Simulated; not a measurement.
CH4AlI: results and run times by method

CH4AlI has 7 atoms, and is taken here as neutral and with spin multiplicity 1. A run at the CCSD(T)/def2-TZVPP level (179 basis functions) took 22 s, on 2 threads of an Intel Xeon 6975P-C (Granite Rapids).

Neighbour distances include: C–I 2.02 Å, Al–C 1.87 Å, I–H 1.68 Å, Al–H 1.59 Å. Single points, run with an electronic-structure code. Settings: def2-TZVPP (179 functions); core potential. Hardware for each run: 2 threads of an Intel Xeon 6975P-C (Granite Rapids).

Method     Energy (hartree)  Correlation energy (hartree)  HOMO–LUMO gap (eV)  Wall time  Notes
PBE-D4     −580.33947        –                             –                   1.2 s
r²SCAN-D4  −580.60368        –                             –                   2.1 s
B3LYP-D4   −580.67225        –                             –                   1.5 s
PBE0-D4    −580.38895        –                             4.64                1.7 s
ωB97M-V    −580.47077        –                             –                   4.8 s
CCSD(T)    −579.44268        −0.79311                      –                   22 s       10 frozen orbitals

With matching settings and hardware, r²SCAN-D4 took about 1.8 times as long as PBE-D4, ωB97M-V about 4.0 times and CCSD(T) about 18 times.

The CCSD(T) run was launched with:
    dft run in.yaml --threads 2 --pin off --events-out ev --progress --plain --max-ram 4352MiB

Each time is the wall time of a single run on a host shared with other jobs, which makes it rough. The program was a development build of December 2026, and later builds may differ in speed. Unless noted, its times include a search for a lower state from other starts. The results hold for the settings shown, and need not be converged.
